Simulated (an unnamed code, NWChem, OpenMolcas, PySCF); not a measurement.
# What PBE and MP2 cost for C2H2FN

C2H2FN (SMILES N#CCF) has 6 atoms, and is taken here as neutral and with spin multiplicity 1. A run at the MP2/cc-pVTZ level (148 basis functions) took 26 s in the unnamed code, on 1 thread of an Arm Neoverse V1.

Neighbour distances: C–F 1.37 Å, C–N 1.15 Å, C–C 1.46 Å, C–H 1.09 Å. Single points with forces, run with the unnamed code. Each one ran with 1 thread of an Arm Neoverse V1.

| Method | Basis | Energy (hartree) | Correlation energy (hartree) | HOMO–LUMO gap (eV) | Dipole (D) | Wall time | Notes |
| --- | --- | --- | --- | --- | --- | --- | --- |
| PBE | def2-SVP (66 functions) | −231.53681 | – | 6.89 | 2.99 | 4.5 s |  |
| r²SCAN | def2-SVP (66 functions) | −231.66888 | – | 7.50 | 3.14 | 8.1 s |  |
| HF | def2-SVP (66 functions) | −230.57847 | – | 17.16 | 3.41 | 2.0 s |  |
| B3LYP | cc-pVDZ (66 functions) | −231.98204 | – | 9.04 | 3.02 | 5.1 s |  |
| PBE0 | def2-SVP (66 functions) | −231.54134 | – | 9.58 | 3.13 | 4.8 s |  |
| MP2 | cc-pVTZ (148 functions) | −231.60000 | −0.75261 | – | – | 26 s | 4 frozen orbitals |
| CCSD(T) | 6-31G* (64 functions) | −231.38702 | −0.62738 | – | – | 21 s | no frozen orbitals |

At the same numerical settings on the same kind of machine, r²SCAN/def2-SVP took about 1.8 times as long as PBE/def2-SVP, and PBE0/def2-SVP about 1.1 times. No ratio to PBE/def2-SVP is drawn for B3LYP/cc-pVDZ, MP2/cc-pVTZ or CCSD(T)/6-31G*, since the runs differ in settings.

The geometry is the same as above. Single points, run with NWChem 7.3.0.

| Method | Basis | Energy (hartree) | Correlation energy (hartree) | HOMO–LUMO gap (eV) | Dipole (D) | Hardware | Notes |
| --- | --- | --- | --- | --- | --- | --- | --- |
| PBE | def2-SVP (66 functions) | −231.53681 | – | – | – | 1 thread, AMD EPYC 9R45 (Zen 5) | also forces |
| r²SCAN | def2-SVP (66 functions) | −231.66888 | – | – | 3.14 | 1 thread, AMD EPYC 9R45 (Zen 5) | also forces |
| HF | def2-SVP (66 functions) | −230.57847 | – | 17.16 | 3.41 | 1 thread, Intel Xeon 6975P-C (Granite Rapids) | also forces |
| B3LYP | cc-pVDZ (66 functions) | −231.98204 | – | 9.04 | 3.02 | 1 thread, AMD EPYC 9R45 (Zen 5) | also forces |
| MP2 | STO-3G (22 functions) | −227.92088 | −0.21200 | – | – | 1 thread, Intel Xeon 6975P-C (Granite Rapids) | 4 frozen orbitals |

The geometry is the same as above. Single points, run with OpenMolcas 26.06. Each run used 1 thread of an Arm Neoverse V2.

| Method | Basis | Energy (hartree) | Correlation energy (hartree) | HOMO–LUMO gap (eV) | Dipole (D) | Notes |
| --- | --- | --- | --- | --- | --- | --- |
| PBE | def2-SVP (66 functions) | −231.53681 | – | 6.89 | 2.99 | also forces |
| r²SCAN | def2-SVP (66 functions) | −231.66887 | – | 7.50 | 3.14 | also forces |
| HF | def2-SVP (66 functions) | −230.57847 | – | 17.16 | 3.41 | also forces |
| PBE0 | def2-SVP (66 functions) | −231.54134 | – | 9.58 | 3.13 | also forces |
| MP2 | cc-pVTZ (148 functions) | −231.60000 | −0.75261 | – | – | 4 frozen orbitals |

Neighbour distances: C–F 1.37 Å, C–N 1.15 Å, C–C 1.46 Å, C–H 1.09 Å. NMR calculations, run with PySCF 2.14.0 (with in-house routines). Settings: pcSseg-2 (172 functions); density fitting. Hardware for each run: 1 thread of an Arm Neoverse N1.

| Method | Mean C shielding (ppm) | Mean H shielding (ppm) | HOMO–LUMO gap (eV) |
| --- | --- | --- | --- |
| KT3 | 92.2 | 26.62 | 6.83 |
| B97-2 | 90.0 | 26.74 | 8.98 |

The MP2/cc-pVTZ (unnamed code) run was launched with `dft run input.yaml --threads 1 --pin off --max-ram 2610MiB --events-out events.jsonl --progress --plain --runs-dir runs`.

Times are wall-clock times, each measured once on a host shared with other jobs, which makes it rough. The times of the unnamed code are those of a development build of December 2026. Unless noted, its times include a search for a lower state from other starts. Results belong to these settings; their convergence is not shown here.
